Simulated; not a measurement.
# The cost of calculations on ZnNH3F

ZnNH3F has 6 atoms, and is taken here with a charge of +1 and with spin multiplicity 3, which need not be its ground state. A run at the CCSD(T)/def2-TZVP level (128 basis functions) needed 6.7 min, on 1 thread of an Arm Neoverse N1. Every run below took under ten minutes.

Neighbour distances: Zn–F 2.22 Å, Zn–N 2.11 Å, F–H 0.93 Å, N–H 1.03 Å. Single point, computed with an electronic-structure code. Settings: def2-TZVP (128 functions); unrestricted. CCSD(T) (7 frozen orbitals) took 6.7 min on 1 thread of an Arm Neoverse N1. Result: energy −1934.28240 hartree, correlation energy −1.03437 hartree.

Another geometry was used too. Neighbour distances: Zn–F 2.06 Å, Zn–N 1.81 Å, F–H 0.96 Å, N–H 1.02 Å. Single point, run with an electronic-structure code. Settings: def2-SVP (74 functions); unrestricted; no search from other starts. r²SCAN-D4 took 6.3 s on 1 thread of an Arm Neoverse N1. Result: energy −1934.95732 hartree.

The CCSD(T)/def2-TZVP run was launched with `dft run input.yaml --threads 1 --pin off --max-ram 2610MiB --events-out events.jsonl --progress --plain --runs-dir runs`.

Times are wall-clock times, each measured once on a host shared with other jobs, which makes it rough. The times of the program are those of a development build of December 2026. Unless noted, its times include a search for a lower state from other starts. Results belong to these settings; their convergence is not shown here.
